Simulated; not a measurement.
# The cost of calculations on CH6NSi

CH6NSi (SMILES C[SiH]N) has 9 atoms, and is taken here as neutral and with spin multiplicity 2. A run at the CCSD(T)/def2-SVP level (76 basis functions) took 6.6 s, on 1 thread of an Intel Xeon 6975P-C (Granite Rapids).

Neighbour distances include: Si–N 1.77 Å, Si–C 1.91 Å, Si–H 1.52 Å, N–H 1.03 Å. Single points, run with an electronic-structure code. Settings: unrestricted. Each run used 1 thread of an Intel Xeon 6975P-C (Granite Rapids).
- PBE0 (def2-TZVPD, 171 functions; also forces): 5.7 s; energy −385.75600 hartree, dipole 1.09 D
- MP2 (def2-TZVPP, 188 functions; 7 frozen orbitals): 4.8 s; energy −385.29100 hartree, correlation energy −0.50364 hartree
- CCSD(T) (def2-SVP, 76 functions; 7 frozen orbitals): 6.6 s; energy −385.02762 hartree, correlation energy −0.45870 hartree

No ratio to PBE0/def2-TZVPD is drawn for MP2/def2-TZVPP or CCSD(T)/def2-SVP, since the runs differ in settings.

Neighbour distances at the start include: Si–N 1.70 Å, Si–C 1.78 Å, Si–H 1.49 Å, N–H 1.05 to 1.07 Å. Geometry optimisation, computed with an electronic-structure code. Settings: 6-31G* (61 functions); unrestricted. revPBE-D4 took 16 s on 1 thread of an Intel Xeon 6975P-C (Granite Rapids). Result: energy −385.84526 hartree, dipole 1.31 D.

Another geometry was used too. Neighbour distances include: Si–N 1.73 Å, Si–C 1.89 Å, Si–H 1.47 Å, N–H 1.01 Å. Single point, run with an electronic-structure code. Settings: def2-SVP (76 functions); unrestricted; no search from other starts. r²SCAN-D4 took 2.5 s on 1 thread of an Intel Xeon 6975P-C (Granite Rapids). Result: energy −385.69024 hartree.

The CCSD(T)/def2-SVP run was launched with `dft run input.yaml --threads 1 --pin off --max-ram 2610MiB --events-out events.jsonl --progress --plain --runs-dir runs`.

Times are wall-clock times, each measured once on a shared host, where other jobs can slow it. The program was a development build of December 2026, and later builds may differ in speed. Unless noted, its times include a search for a lower state from other starts. Results belong to these settings; their convergence is not shown here.
